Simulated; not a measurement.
# CH4FSi: results and run times by method

CH4FSi has 7 atoms, and is taken here with a charge of +1 and with spin multiplicity 1. A run at the CCSD(T)/def2-TZVPP level (160 basis functions) took 7.5 s, on 2 threads of an Intel Xeon 6975P-C (Granite Rapids). Every run below took under ten seconds.

Neighbour distances include: Si–F 1.77 Å, Si–C 1.83 Å, C–F 1.60 Å, Si–H 1.47 Å. Single points, computed with an electronic-structure code. Settings: def2-TZVPP (160 functions). Hardware for each run: 2 threads of an Intel Xeon 6975P-C (Granite Rapids).
- PBE-D4: 0.80 s; energy −429.27330 hartree
- r²SCAN-D4: 1.4 s; energy −429.47980 hartree
- B3LYP-D4: 1.5 s; energy −429.60341 hartree
- PBE0-D4: 1.1 s; energy −429.30500 hartree, HOMO–LUMO gap 8.51 eV
- ωB97M-V: 3.4 s; energy −429.50320 hartree
- CCSD(T) (7 frozen orbitals): 7.5 s; energy −428.88920 hartree, correlation energy −0.56659 hartree

At the same numerical settings on the same kind of machine, ωB97M-V took about 2.4 times as long as r²SCAN-D4, and CCSD(T) about 5.2 times.

The CCSD(T) run was launched with `dft run in.yaml --threads 2 --pin off --events-out ev --progress --plain --max-ram 4352MiB`.

Each time is the wall time of a single run on a shared host, where other jobs can slow it. The times of the program are those of a development build of December 2026. Unless noted, its times include a search for a lower state from other starts. The results hold for the settings shown, and need not be converged.
